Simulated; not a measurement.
How long does r²SCAN take for C5H5Na?

C5H5Na (SMILES [CH]1[CH][CH][CH][CH]1.[Na]) has 11 atoms, and is taken here as neutral and with spin multiplicity 3, which need not be its ground state. A run at the r²SCAN-D4/def2-SVP level (110 basis functions) finished in 15 s, on 2 threads of an AMD EPYC (Zen 3). Every run below took under a minute.

Neighbour distances: C–C 1.36 to 1.45 Å, C–H 1.07 to 1.08 Å. No bond of normal length joins C5H5 and Na, which come within 3.37 Å. Single points, computed with an electronic-structure code. Settings: unrestricted. Hardware for each run: 2 threads of an AMD EPYC (Zen 3).

Method     Basis                     Energy (hartree)  Wall time  Notes
r²SCAN-D4  def2-SVP (110 functions)  −355.39500        15 s       no search from other starts
HF         STO-3G (39 functions)     −349.52215        9.0 s

No cost ratio is given, since the runs differ in settings. ⟨S²⟩ of the unrestricted determinant reaches 2.48, against 2.00 for a pure spin state.

The r²SCAN-D4/def2-SVP run was launched with:
    dft run input.yaml --threads 2 --pin off --max-ram 4350MiB --events-out events.jsonl --progress --plain --runs-dir runs

Times are wall-clock times, each measured once on a shared host, where other jobs can slow it. The times of the program are those of a development build of December 2026. Unless noted, its times include a search for a lower state from other starts. Results belong to these settings; their convergence is not shown here.
